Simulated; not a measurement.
# What PBE and CCSD(T) cost for CH3AlCl

CH3AlCl (SMILES [CH2-][AlH][Cl]) has 6 atoms, and is taken here with a charge of −1 and with spin multiplicity 1. A run at the CCSD(T)/def2-TZVPPD level (187 basis functions) took 37 s, on 2 threads of an Arm Neoverse V1. Every run below took under a minute.

Neighbour distances: Al–Cl 2.20 Å, Al–C 1.82 Å, Al–H 1.61 Å, C–H 1.09 Å. Single points, run with an electronic-structure code. Settings: def2-TZVPPD (187 functions). Hardware for each run: 2 threads of an Arm Neoverse V1.
- PBE-D4: 2.1 s; energy −742.26785 hartree
- r²SCAN-D4: 5.5 s; energy −742.56566 hartree
- B3LYP-D4: 3.8 s; energy −742.69966 hartree
- PBE0-D4: 3.3 s; energy −742.33135 hartree, HOMO–LUMO gap 3.64 eV
- ωB97M-V: 11 s; energy −742.58253 hartree
- CCSD(T) (11 frozen orbitals): 37 s; energy −741.63503 hartree, correlation energy −0.52204 hartree

On like hardware and at like settings, r²SCAN-D4 took about 2.6 times as long as PBE-D4, ωB97M-V about 5.2 times and CCSD(T) about 17 times.

The CCSD(T) run was launched with `dft run in.yaml --threads 2 --pin off --events-out ev --progress --plain --max-ram 4352MiB`.

Each time is the wall time of a single run on a host shared with other jobs, which makes it rough. The program was a development build of December 2026, and later builds may differ in speed. Unless noted, its times include a search for a lower state from other starts. Results belong to these settings; their convergence is not shown here.
